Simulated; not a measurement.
The cost of calculations on SnSiHCl2F

SnSiHCl2F has 6 atoms, and is taken here as neutral and with spin multiplicity 1. A run at the r²SCAN-D4/def2-SVP level (99 basis functions) took 2.0 s, on 1 thread of an Intel Xeon 6975P-C (Granite Rapids). Every run below took under ten seconds.

Neighbour distances include: Sn–Cl 2.37 to 2.57 Å, Sn–Si 2.70 Å, Si–Cl 2.48 Å, Si–F 1.62 Å. Single points, run with an electronic-structure code. Each one ran with 1 thread of an Intel Xeon 6975P-C (Granite Rapids).

Method     Basis                    Energy (hartree)  HOMO–LUMO gap (eV)  Wall time  Notes
r²SCAN-D4  def2-SVP (99 functions)  −1524.27489       3.54                2.0 s      no search from other starts; core potential
HF         STO-3G (60 functions)    −7256.80831       –                   0.76 s

No cost ratio is given, since the runs differ in settings.

The r²SCAN-D4/def2-SVP run was launched with:
    dft run input.yaml --threads 1 --pin off --max-ram 2610MiB --events-out events.jsonl --progress --plain --runs-dir runs

Each time is the wall time of a single run on a host shared with other jobs, which makes it rough. The times of the program are those of a development build of December 2026. Unless noted, its times include a search for a lower state from other starts. Results belong to these settings; their convergence is not shown here.
